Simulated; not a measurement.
# How long does r²SCAN take for AlSiAsH2?

AlSiAsH2 has 5 atoms, and is taken here as neutral and with spin multiplicity 1. A run at the r²SCAN-D4/def2-SVP level (78 basis functions) took 1.2 s, on 1 thread of an Intel Xeon 6975P-C (Granite Rapids).

Neighbour distances: Si–As 2.23 Å, Al–As 2.40 Å, Al–Si 2.55 Å, Al–H 1.57 to 1.58 Å. Single points, computed with an electronic-structure code. Each run used 1 thread of an Intel Xeon 6975P-C (Granite Rapids).
- r²SCAN-D4 (def2-SVP, 78 functions; no search from other starts): 1.2 s; energy −2768.46359 hartree, HOMO–LUMO gap 2.11 eV
- HF (STO-3G, 38 functions): 0.22 s; energy −2734.98495 hartree

No cost ratio is given, since the runs differ in settings.

The r²SCAN-D4/def2-SVP run was launched with `dft run input.yaml --threads 1 --pin off --max-ram 2610MiB --events-out events.jsonl --progress --plain --runs-dir runs`.

Each time is the wall time of a single run on a shared host, where other jobs can slow it. The times of the program are those of a development build of December 2026. Unless noted, its times include a search for a lower state from other starts. Results belong to these settings; their convergence is not shown here.
